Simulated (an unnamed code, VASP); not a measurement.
How long does HSE06 take for GeH?

The system is a crystal of composition GeH. A run at the HSE06 level (4 atoms, 6×6×4 k mesh) needed 69 min in VASP, with 1 MPI rank on an Intel Xeon 6975P-C (Granite Rapids).

Cell: 4 atoms, space group P-3m1, edges of 4.070, 4.070 and 5.660 Å, angles of 90°, 90° and 120°, 20.30 Å³ per atom. Single points with forces and stress, computed with VASP 6.6.1. Settings: plane waves to 520 eV with PAW (Ge_d, H); a 6×6×4 k mesh; no spin polarisation. Each run used 1 MPI rank on an Intel Xeon 6975P-C (Granite Rapids).

Method  Gap (eV)  Pressure (GPa)  Largest force (eV/Å)  Wall time
PBE     0.84      0.0             0.007                 25 s
HSE06   1.60      −1.4            0.202                 69 min

No ratio is drawn from the two times, since the runs differ in settings. From PBE to HSE06 the gap goes from 0.84 to 1.60 eV. The time of HSE06 includes a first step with PBE, which took 16 s.

Another cell: 4 atoms, space group P-3m1, edges of 3.948, 3.948 and 5.566 Å, angles of 90°, 90° and 120°, 18.78 Å³ per atom. Single point with forces and stress, run with the unnamed code. Settings: plane waves to 500 eV with PAW; a 5×5×3 k mesh; no spin polarisation; r²SCAN. Result: gap 1.79 eV, pressure 2.9 GPa, largest force 1.793 eV/Å.

The forces show that the atoms are well away from equilibrium.

Each step of the HSE06 run was launched with:
    mpirun -np 1 vasp_std > vasp.out

Each time is the wall time of a single run on a shared host, where other jobs can slow it. Gaps are read on the k mesh, which can miss the band edges. Results belong to these settings; their convergence is not shown here.
